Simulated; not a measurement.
# C4H6O3Si: results and run times by method

C4H6O3Si (SMILES O=C1C[SiH2]OC(=O)C1) has 14 atoms, and is taken here as neutral and with spin multiplicity 1. A run at the CCSD(T)/def2-SVP level (146 basis functions) took 9.9 s, on 4 threads of an Intel Xeon 6975P-C (Granite Rapids). Every run below took under a minute.

Neighbour distances include: Si–O 1.70 Å, Si–C 1.89 Å, C–O 1.20 to 1.36 Å, C–C 1.51 to 1.54 Å. Single points, run with an electronic-structure code. Each run used 4 threads of an Intel Xeon 6975P-C (Granite Rapids).

| Method | Basis | Energy (hartree) | Correlation energy (hartree) | Wall time | Notes |
| --- | --- | --- | --- | --- | --- |
| MP2 | def2-TZVPP (343 functions) | −670.15516 | −1.44023 | 6.0 s | 12 frozen orbitals |
| CCSD(T) | def2-SVP (146 functions) | −669.40461 | −1.24571 | 9.9 s | 12 frozen orbitals |

No cost ratio is given, since the runs differ in settings.

Another geometry was used too. Neighbour distances include: Si–O 1.64 Å, Si–C 1.92 Å, C–O 1.19 to 1.34 Å, C–C 1.49 to 1.52 Å. Single point, computed with an electronic-structure code. Settings: def2-SVP (146 functions); no search from other starts. r²SCAN-D4 took 0.98 s on 4 threads of an Intel Xeon 6975P-C (Granite Rapids). Result: energy −670.64697 hartree.

The CCSD(T)/def2-SVP run was launched with `dft run input.yaml --threads 4 --pin off --max-ram 7830MiB --events-out events.jsonl --progress --plain --runs-dir runs`.

Each time is the wall time of a single run on a shared host, where other jobs can slow it. The times of the program are those of a development build of December 2026. Unless noted, its times include a search for a lower state from other starts. The results hold for the settings shown, and need not be converged.
